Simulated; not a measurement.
# Timings for C4H5BOS: r²SCAN, CCSD(T) and more

C4H5BOS (SMILES Bc1occc1S) has 12 atoms, and is taken here as neutral and with spin multiplicity 1. A run at the CCSD(T)/def2-SVP level (127 basis functions) took 18 s, on 2 threads of an Intel Xeon Platinum 8488C (Sapphire Rapids). Every run below took under a minute.

Neighbour distances include: C–S 1.74 Å, C–O 1.33 to 1.40 Å, C–C 1.38 to 1.42 Å, B–C 1.50 Å. Single points, run with an electronic-structure code. Hardware for each run: 2 threads of an Intel Xeon Platinum 8488C (Sapphire Rapids).

| Method | Basis | Energy (hartree) | Correlation energy (hartree) | Wall time | Notes |
| --- | --- | --- | --- | --- | --- |
| MP2 | def2-TZVPP (298 functions) | −652.66168 | −1.13718 | 11 s | 11 frozen orbitals |
| CCSD(T) | def2-SVP (127 functions) | −652.10117 | −1.00251 | 18 s | 11 frozen orbitals |

No cost ratio is given, since the runs differ in settings.

Another geometry was used too. Neighbour distances include: C–S 1.74 Å, C–O 1.33 to 1.37 Å, C–C 1.36 to 1.41 Å, B–C 1.51 Å. Single point, run with an electronic-structure code. Settings: def2-SVP (127 functions); no search from other starts. r²SCAN-D4 took 1.8 s on 2 threads of an Intel Xeon Platinum 8488C (Sapphire Rapids). Result: energy −653.17893 hartree, HOMO–LUMO gap 3.25 eV.

The CCSD(T)/def2-SVP run was launched with `dft run input.yaml --threads 2 --pin off --max-ram 5220MiB --events-out events.jsonl --progress --plain --runs-dir runs`.

Each time is the wall time of a single run on a shared host, where other jobs can slow it. The times of the program are those of a development build of December 2026. Unless noted, its times include a search for a lower state from other starts. Results belong to these settings; their convergence is not shown here.
